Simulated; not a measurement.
# BH2OF2 at 2 levels of theory: results, times and hardware

BH2OF2 has 6 atoms, and is taken here as neutral and with spin multiplicity 2. A geometry optimisation at the B3LYP/def2-SVPD level (105 basis functions) took 61 s, on 4 threads of an Arm Neoverse V1. Every run below took under five minutes.

Neighbour distances at the start: F–F 1.35 Å, B–O 1.32 Å, O–H 0.97 Å, B–H 1.20 Å. No bond of normal length joins BH2O and F2, which come within 2.51 Å. Geometry optimisation, computed with an electronic-structure code. Settings: def2-SVPD (105 functions); unrestricted. B3LYP took 61 s on 4 threads of an Arm Neoverse V1. Result: energy −300.75510 hartree, dipole 0.53 D.

Neighbour distances at the start: F–F 1.27 Å, B–O 1.33 Å, O–H 0.95 Å, B–H 1.20 Å. No bond of normal length joins BH2O and F2, which come within 2.53 Å. Geometry optimisation, run with an electronic-structure code. Settings: def2-SVP (66 functions); unrestricted. HF took 51 s on 1 thread of an Arm Neoverse V1. Result: energy −299.18163 hartree, dipole 1.47 D.

⟨S²⟩ of the unrestricted determinant reaches 1.76, against 0.75 for a pure spin state.

The B3LYP/def2-SVPD run was launched with `dft run input.yaml --threads 4 --pin off --max-ram 5120MiB --backend cpu --events-out ev --progress --plain --runs-dir out`.

Each time is the wall time of a single run on a shared host, where other jobs can slow it. The times of the program are those of a development build of December 2026. Unless noted, its times include a search for a lower state from other starts. Results belong to these settings; their convergence is not shown here.
